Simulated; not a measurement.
# How long does PBE0 take for AlSiH2OCl?

AlSiH2OCl (SMILES [Al][O][SiH2]Cl) has 6 atoms, and is taken here as neutral and with spin multiplicity 3, which need not be its ground state. A run at the PBE0/def2-TZVPD level (190 basis functions) took 2.9 min, on 1 thread of an Arm Neoverse N1. Every run below took under five minutes.

Neighbour distances: Si–Cl 2.08 Å, Si–O 1.64 Å, Al–O 1.73 Å, Si–H 1.48 Å. Single point, run with an electronic-structure code. Settings: def2-TZVPD (190 functions); unrestricted. PBE0 took 2.9 min on 1 thread of an Arm Neoverse N1. Result: energy −1068.17508 hartree.

Another geometry was used too. Neighbour distances: Si–Cl 2.01 Å, Si–O 1.63 Å, Al–O 1.68 Å, Si–H 1.46 Å. Single point, computed with an electronic-structure code. Settings: def2-SVP (78 functions); unrestricted; no search from other starts. r²SCAN-D4 took 18 s on 1 thread of an Arm Neoverse N1. Result: energy −1068.07928 hartree.

The PBE0/def2-TZVPD run was launched with `dft run input.yaml --threads 1 --pin off --max-ram 2610MiB --events-out events.jsonl --progress --plain --runs-dir runs`.

Times are wall-clock times, each measured once on a shared host, where other jobs can slow it. The times of the program are those of a development build of December 2026. Unless noted, its times include a search for a lower state from other starts. The results hold for the settings shown, and need not be converged.
